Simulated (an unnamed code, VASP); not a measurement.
# CdS at 2 levels of theory: results, times and hardware

The system is a crystal of composition CdS. A relaxation of cell and atoms at the r²SCAN+rVV10 level (4 atoms, 6×6×6 k mesh) needed 67 s in the unnamed code, on 2 threads of an Arm Neoverse V2.

Starting cell: 4 atoms, space group Cmcm, edges of 6.528, 6.528 and 3.754 Å, angles of 90°, 90° and 147°, 21.75 Å³ per atom. Relaxation of cell and atoms, run with the unnamed code. Settings: plane waves to 500 eV with PAW; a 6×6×6 k mesh; no spin polarisation. r²SCAN+rVV10 took 67 s on 2 threads of an Arm Neoverse V2. Result: relaxed volume 21.59 Å³/atom, gap 0.80 eV.

Starting cell: 4 atoms, space group Cmcm, edges of 6.081, 6.081 and 4.431 Å, angles of 90°, 90° and 141.5°, 25.51 Å³ per atom. Relaxation of cell and atoms, run with VASP 6.6.1. Settings: plane waves to 500 eV with PAW (Cd, S); a 6×6×6 k mesh; no spin polarisation; PBEsol. Result: relaxed volume 21.77 Å³/atom, gap 0.29 eV.

A busy host probably lengthened the run of PBEsol.

The r²SCAN+rVV10 run was launched with `dft run input.yaml --threads 2 --pin off --max-ram 2211MiB --backend cpu --events-out ev --progress --plain --runs-dir out`.

Each time is the wall time of a single run on a host shared with other jobs, which makes it rough. The times of the unnamed code are those of a development build of December 2026. Gaps are read on the k mesh, which can miss the band edges. The results hold for the settings shown, and need not be converged.
